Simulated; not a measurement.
# How long does PBE0 take for AlB2SiH7O2?

AlB2SiH7O2 (SMILES BB[Si](O)(O)[AlH2]) has 13 atoms, and is taken here as neutral and with spin multiplicity 1. A geometry optimisation at the PBE0/STO-3G level (45 basis functions) needed 2.3 min, on 1 thread of an Arm Neoverse V1. Every run below took under five minutes.

Neighbour distances at the start include: Al–Si 2.37 Å, Si–O 1.69 to 1.75 Å, B–Si 1.92 Å, B–B 1.62 Å. Geometry optimisations, computed with an electronic-structure code.

| Method | Basis | Energy (hartree) | Dipole (D) | Wall time | Hardware | Notes |
| --- | --- | --- | --- | --- | --- | --- |
| PBE-D4 | def2-SVP (127 functions) | −735.46591 | 2.68 | 52 s | 4 threads, Arm Neoverse V2 |  |
| PBE0 | STO-3G (45 functions) | −726.78786 | 1.07 | 2.3 min | 1 thread, Arm Neoverse V1 | unrestricted |

No ratio is drawn from the two times, since the runs differ in hardware and settings.

The PBE0/STO-3G run was launched with `dft run input.yaml --threads 1 --pin off --max-ram 2048MiB --backend cpu --events-out ev --progress --plain --runs-dir out`.

Times are wall-clock times, each measured once on a host shared with other jobs, which makes it rough. The times of the program are those of a development build of December 2026. Unless noted, its times include a search for a lower state from other starts. The results hold for the settings shown, and need not be converged.
